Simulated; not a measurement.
# CH10OSSi3 at 3 levels of theory: results, times and hardware

CH10OSSi3 (SMILES CO[SiH]([SiH3])[SiH2]S) has 16 atoms, and is taken here as neutral and with spin multiplicity 1. A run at the CCSD(T)/def2-SVP level (150 basis functions) needed 74 s, on 2 threads of an Intel Xeon at 2.5 GHz (Skylake/Cascade Lake). Every run below took under five minutes.

Neighbour distances include: Si–S 2.16 Å, Si–Si 2.34 to 2.35 Å, Si–O 1.68 Å, C–O 1.40 Å. Single points, run with an electronic-structure code. Each one ran with 2 threads of an Intel Xeon at 2.5 GHz (Skylake/Cascade Lake).
- MP2 (def2-TZVPP, 370 functions; 22 frozen orbitals): 52 s; energy −1383.99164 hartree, correlation energy −0.96608 hartree
- CCSD(T) (def2-SVP, 150 functions; 22 frozen orbitals): 74 s; energy −1383.31054 hartree, correlation energy −0.87277 hartree

No ratio is drawn from the two times, since the runs differ in settings.

Another geometry was used too. Neighbour distances include: Si–S 2.17 Å, Si–Si 2.31 to 2.33 Å, Si–O 1.63 Å, C–O 1.39 Å. Single point, run with an electronic-structure code. Settings: def2-SVP (150 functions); no search from other starts. r²SCAN-D4 took 8.4 s on 2 threads of an Intel Xeon at 2.5 GHz (Skylake/Cascade Lake). Result: energy −1385.39208 hartree, HOMO–LUMO gap 4.47 eV.

The CCSD(T)/def2-SVP run was launched with `dft run input.yaml --threads 2 --pin off --max-ram 5220MiB --events-out events.jsonl --progress --plain --runs-dir runs`.

Each time is the wall time of a single run on a host shared with other jobs, which makes it rough. The program was a development build of December 2026, and later builds may differ in speed. Unless noted, its times include a search for a lower state from other starts. The results hold for the settings shown, and need not be converged.
